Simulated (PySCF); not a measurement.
# The cost of calculations on C8H14O2

C8H14O2 (SMILES CC(=O)C1CCCCCO1) has 24 atoms, and is taken here as neutral and with spin multiplicity 1. A run at the PBE0/def2-SVP level (210 basis functions) needed 20 s in PySCF, on 1 thread of an AMD EPYC 7B13 (Zen 3). Every run below took under a minute.

Neighbour distances: C–O 1.20 to 1.42 Å, C–C 1.50 to 1.54 Å, C–H 1.09 to 1.10 Å. Single points, run with PySCF 2.14.0 (with in-house routines). Settings: def2-SVP (210 functions); density fitting. Hardware for each run: 1 thread of an AMD EPYC 7B13 (Zen 3).

| Method | Energy (hartree) | HOMO–LUMO gap (eV) | Dipole (D) | Wall time | Notes |
| --- | --- | --- | --- | --- | --- |
| TPSS | −463.46140 | 3.82 | 1.89 | 32 s | continuum solvent, water |
| PBE0 | −462.85015 | 6.30 | 1.77 | 20 s | continuum solvent, cyclohexane |

No cost ratio is given, since the runs differ in settings.

Each time is the wall time of a single run on a shared host, where other jobs can slow it. The results hold for the settings shown, and need not be converged.
